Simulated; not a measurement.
The cost of calculations on C64H34

C64H34 (SMILES C#Cc1ccc(C#Cc2ccc(C#Cc3ccc(C#Cc4ccc(C#Cc5ccc(C#Cc6ccc(C#Cc7ccc(C#Cc8ccccc8)cc7)cc6)cc5)cc4)cc3)cc2)cc1) has 98 atoms, and is taken here as neutral and with spin multiplicity 1. A run at the MP2/def2-SVP level (1066 basis functions) took 45 s, on one NVIDIA H100 GPU and 11 threads of an AMD EPYC 7R13 (Zen 3), building on an earlier run. Every run below took under a minute.

Neighbour distances: C–C 1.23 to 1.43 Å, C–H 1.08 to 1.10 Å. Single points, computed with an electronic-structure code. Settings: no search from other starts. Each run used one NVIDIA H100 GPU and 11 threads of an AMD EPYC 7R13 (Zen 3).

Method     Basis                       Energy (hartree)  Correlation energy (hartree)  HOMO–LUMO gap (eV)  Dipole (D)  Wall time  Notes
PBE-D4     def2-TZVP (2188 functions)  −2456.73975       –                             1.70                1.48        18 s       density fitting; started from an earlier run; also forces
r²SCAN-D4  def2-TZVP (2188 functions)  −2458.35622       –                             1.85                –           15 s       density fitting; started from an earlier run
HF         6-31G (644 functions)       −2442.12875       –                             7.64                –           6.5 s      density fitting
B3LYP-D4   6-31G (644 functions)       −2458.55227       –                             2.87                –           4.8 s      density fitting
PBE0-D4    def2-TZVP (2188 functions)  −2456.86648       –                             2.99                –           17 s       density fitting; started from an earlier run
MP2        def2-SVP (1066 functions)   −2449.32508       −8.17186                      –                   –           45 s       64 frozen orbitals; started from an earlier run

No ratio to PBE-D4/def2-TZVP is drawn for the higher levels, since the runs differ in settings.

The MP2/def2-SVP run was launched with:
    dft run in.yaml --threads 11 --pin off --events-out ev --progress --plain --max-ram 174080MiB --backend cuda --devices 0, --max-vram 75GiB

Each time is the wall time of a single run on a shared host, where other jobs can slow it. The program was a development build of December 2026, and later builds may differ in speed. Results belong to these settings; their convergence is not shown here.
